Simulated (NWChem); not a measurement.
The cost of calculations on VF4

VF4 (SMILES [F][V-]([F])([F])[F]) has 5 atoms, and is taken here with a charge of −1 and with spin multiplicity 3, which need not be its ground state. A run at the MP2/6-31G level (63 basis functions) took 1.7 min in NWChem, on 1 thread of an AMD EPYC 9R45 (Zen 5). Every run below took under five minutes.

Neighbour distances: V–F 1.80 to 1.81 Å. Single points with forces, computed with NWChem 7.3.0. Settings: unrestricted. Hardware for each run: 1 thread of an AMD EPYC 9R45 (Zen 5).

Method  Basis                 Energy (hartree)  Correlation energy (hartree)  Wall time  Notes
HF      3-21G (63 functions)  −1334.22529       –                             25 s
MP2     6-31G (63 functions)  −1341.48553       −0.66722                      1.7 min    9 frozen orbitals

No ratio is drawn from the two times, since the runs differ in settings.

The MP2/6-31G run was launched with:
    python run.py

Times are wall-clock times, each measured once on a shared host, where other jobs can slow it. Results belong to these settings; their convergence is not shown here.
